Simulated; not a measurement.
# What PBE and CCSD(T) cost for CH6AlLiSi

CH6AlLiSi has 10 atoms, and is taken here as neutral and with spin multiplicity 1. A run at the CCSD(T)/def2-TZVPP level (218 basis functions) needed 61 s, on 2 threads of an Arm Neoverse V1.

Neighbour distances include: Al–Si 2.49 Å, Si–C 1.89 Å, Li–Al 2.64 Å, Si–H 1.50 Å. Single points, computed with an electronic-structure code. Settings: def2-TZVPP (218 functions). Each run used 2 threads of an Arm Neoverse V1.
- PBE-D4: 3.0 s; energy −580.79229 hartree
- r²SCAN-D4: 5.5 s; energy −581.07372 hartree
- B3LYP-D4: 3.5 s; energy −581.23186 hartree
- PBE0-D4: 3.9 s; energy −580.85925 hartree, HOMO–LUMO gap 3.30 eV
- ωB97M-V: 13 s; energy −581.07439 hartree
- CCSD(T) (11 frozen orbitals): 61 s; energy −580.16836 hartree, correlation energy −0.49919 hartree

At the same numerical settings on the same kind of machine, r²SCAN-D4 took about 1.9 times as long as PBE-D4, ωB97M-V about 4.2 times and CCSD(T) about 20 times.

The CCSD(T) run was launched with `dft run in.yaml --threads 2 --pin off --events-out ev --progress --plain --max-ram 4352MiB`.

Each time is the wall time of a single run on a shared host, where other jobs can slow it. The times of the program are those of a development build of December 2026. Unless noted, its times include a search for a lower state from other starts. Results belong to these settings; their convergence is not shown here.
